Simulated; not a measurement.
# The cost of calculations on CH4AlNSn

CH4AlNSn has 8 atoms, and is taken here as neutral and with spin multiplicity 1. A run at the r²SCAN-D4/def2-SVP level (92 basis functions) took 7.8 s, on 1 thread of an AMD EPYC (Zen 3).

Neighbour distances include: Sn–N 2.02 Å, Al–N 1.71 Å, Al–C 2.00 Å, Sn–H 1.94 Å. Single points, run with an electronic-structure code. Each one ran with 1 thread of an AMD EPYC (Zen 3).
- r²SCAN-D4 (def2-SVP, 92 functions; no search from other starts; core potential): 7.8 s; energy −551.79571 hartree
- HF (STO-3G, 50 functions): 2.4 s; energy −6295.65369 hartree

No ratio is drawn from the two times, since the runs differ in settings. A busy host probably lengthened the run of r²SCAN-D4/def2-SVP.

The r²SCAN-D4/def2-SVP run was launched with `dft run input.yaml --threads 1 --pin off --max-ram 2610MiB --events-out events.jsonl --progress --plain --runs-dir runs`.

Each time is the wall time of a single run on a shared host, where other jobs can slow it. The times of the program are those of a development build of December 2026. Unless noted, its times include a search for a lower state from other starts. Results belong to these settings; their convergence is not shown here.
